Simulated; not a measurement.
# C5H7ClN2 at 3 levels of theory: results, times and hardware

C5H7ClN2 (SMILES CCn1cncc1Cl) has 15 atoms, and is taken here as neutral and with spin multiplicity 1. A run at the CCSD(T)/def2-SVP level (151 basis functions) finished in 37 s, on 4 threads of an Arm Neoverse V2.

Neighbour distances: C–Cl 1.72 Å, C–N 1.32 to 1.46 Å, C–C 1.39 to 1.53 Å, C–H 1.10 to 1.11 Å. Single points, computed with an electronic-structure code. Each run used 4 threads of an Arm Neoverse V2.
- MP2 (def2-TZVPP, 357 functions; 12 frozen orbitals): 10 s; energy −763.33129 hartree, correlation energy −1.41727 hartree
- CCSD(T) (def2-SVP, 151 functions; 12 frozen orbitals): 37 s; energy −762.66239 hartree, correlation energy −1.24017 hartree

No cost ratio is given, since the runs differ in settings.

Another geometry was used too. Neighbour distances: C–Cl 1.71 Å, C–N 1.30 to 1.44 Å, C–C 1.37 to 1.53 Å, C–H 1.07 to 1.09 Å. Single point, run with an electronic-structure code. Settings: def2-SVP (151 functions); no search from other starts. r²SCAN-D4 took 2.0 s on 4 threads of an Arm Neoverse V2. Result: energy −763.87308 hartree.

The CCSD(T)/def2-SVP run was launched with `dft run input.yaml --threads 4 --pin off --max-ram 7830MiB --events-out events.jsonl --progress --plain --runs-dir runs`.

Each time is the wall time of a single run on a host shared with other jobs, which makes it rough. The times of the program are those of a development build of December 2026. Unless noted, its times include a search for a lower state from other starts. Results belong to these settings; their convergence is not shown here.
